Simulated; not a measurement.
# Timings for C2H6Cl2NSc: r²SCAN, CCSD(T) and more

C2H6Cl2NSc (SMILES C[N](C)[Sc]([Cl])[Cl]) has 12 atoms, and is taken here as neutral and with spin multiplicity 3, which need not be its ground state. A run at the CCSD(T)/def2-SVP level (139 basis functions) took 4.2 min, on 2 threads of an Arm Neoverse V2. Every run below took under five minutes.

Neighbour distances: Sc–Cl 2.34 Å, Sc–N 2.25 Å, C–N 1.43 Å, C–H 1.10 to 1.11 Å. Single points, computed with an electronic-structure code. Settings: unrestricted. Hardware for each run: 2 threads of an Arm Neoverse V2.

| Method | Basis | Energy (hartree) | Correlation energy (hartree) | Wall time | Notes |
| --- | --- | --- | --- | --- | --- |
| MP2 | def2-TZVPP (325 functions) | −1813.86114 | −1.17005 | 2.0 min | 18 frozen orbitals |
| CCSD(T) | def2-SVP (139 functions) | −1813.11399 | −0.98185 | 4.2 min | 18 frozen orbitals |

No ratio is drawn from the two times, since the runs differ in settings.

Another geometry was used too. Neighbour distances: Sc–Cl 2.29 Å, Sc–N 2.13 Å, C–N 1.43 Å, C–H 1.09 to 1.10 Å. Single point, computed with an electronic-structure code. Settings: def2-SVP (139 functions); unrestricted; no search from other starts. r²SCAN-D4 took 9.0 s on 2 threads of an Arm Neoverse V2. Result: energy −1815.15081 hartree.

The CCSD(T)/def2-SVP run was launched with `dft run input.yaml --threads 2 --pin off --max-ram 6090MiB --events-out events.jsonl --progress --plain --runs-dir runs`.

Each time is the wall time of a single run on a host shared with other jobs, which makes it rough. The times of the program are those of a development build of December 2026. Unless noted, its times include a search for a lower state from other starts. Results belong to these settings; their convergence is not shown here.
